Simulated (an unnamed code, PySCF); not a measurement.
# How long does CCSD(T) take for C3H3O?

C3H3O (SMILES C=[C]C=O) has 7 atoms, and is taken here as neutral and with spin multiplicity 2. A run at the CCSD(T)/def2-SVP level (71 basis functions) finished in 11 s in the unnamed code, on 1 thread of an Arm Neoverse V2.

Neighbour distances: C–O 1.23 Å, C–C 1.28 to 1.38 Å, C–H 1.08 to 1.11 Å. Single points, run with PySCF 2.14.0. Settings: density fitting with def2-universal-jkfit. Hardware for each run: 1 thread of an Arm Neoverse V1.
- O3LYP-D4 (TZP-DKH, 166 functions; restricted open-shell; sfX2C): energy −191.34296 hartree, dipole 3.45 D
- RPA@B97-1 (ccECP-cc-pVDZ, 67 functions; unrestricted; core potential): energy −34.67580 hartree

Another geometry was used too. Neighbour distances: C–O 1.25 Å, C–C 1.31 to 1.41 Å, C–H 1.11 to 1.13 Å. Single points, computed with the unnamed code. Settings: unrestricted. Hardware for each run: 1 thread of an Arm Neoverse V2.
- MP2 (def2-TZVPP, 166 functions; 4 frozen orbitals): 4.5 s; energy −190.83480 hartree, correlation energy −0.63940 hartree
- CCSD(T) (def2-SVP, 71 functions; 4 frozen orbitals): 11 s; energy −190.56282 hartree, correlation energy −0.58836 hartree

No ratio is drawn from the two times, since the runs differ in settings. ⟨S²⟩ of the unrestricted determinant reaches 1.13, against 0.75 for a pure spin state.

The CCSD(T)/def2-SVP run was launched with `dft run input.yaml --threads 1 --pin off --max-ram 2610MiB --events-out events.jsonl --progress --plain --runs-dir runs`.

Times are wall-clock times, each measured once on a shared host, where other jobs can slow it. The unnamed code was a development build of December 2026, and later builds may differ in speed. Unless noted, its times include a search for a lower state from other starts. The results hold for the settings shown, and need not be converged.
